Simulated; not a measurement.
# Timings for Cd49S48: PBE, HSE06 and more

The system is a supercell of composition Cd49S48 with a charge of +2 per cell. A run at the HSE06 level (97 atoms, 1×1×1 shifted k mesh) needed 95 s, on one NVIDIA GB200 GPU and 8 threads of an Arm Neoverse V2. Every run below took under five minutes.

Cell: 97 atoms, edges of 12.371, 14.284 and 13.421 Å, angles of 90°, 24.45 Å³ per atom. Single points with forces, populations and analysis of states, computed with an electronic-structure code. Settings: a 1×1×1 shifted k mesh; no spin polarisation; symmetry off.

| Method | Basis | Gap (eV) | Largest force (eV/Å) | Wall time | Hardware |
| --- | --- | --- | --- | --- | --- |
| PBE | PAW, 420 eV | 1.79 | 0.071 | 13 s | 1 × NVIDIA H100 + 4 threads, AMD EPYC 7R13 (Zen 3) |
| r²SCAN | PAW, 500 eV | 2.16 | 0.091 | 8.2 s | 1 × NVIDIA GB200 + 8 threads, Arm Neoverse V2 |
| HSE06 | PAW, 420 eV | 2.73 | 0.122 | 95 s | 1 × NVIDIA GB200 + 8 threads, Arm Neoverse V2 |

No ratio to PBE is drawn for r²SCAN or HSE06, since the runs differ in hardware or settings. The gap is 0.94 eV wider with HSE06 than with PBE.

The HSE06 run was launched with `dft run in.yaml --threads 8 --pin off --max-ram 118750MiB --runs-dir r --events-out ev --progress --plain --backend cuda --devices 0, --max-vram 170GiB`.

Times are wall-clock times, each measured once on a host shared with other jobs, which makes it rough. Other jobs may have used the GPU too. The times of the program are those of a development build of December 2026. Gaps lie between the cell's highest filled and lowest empty level on the k mesh. The results hold for the settings shown, and need not be converged.
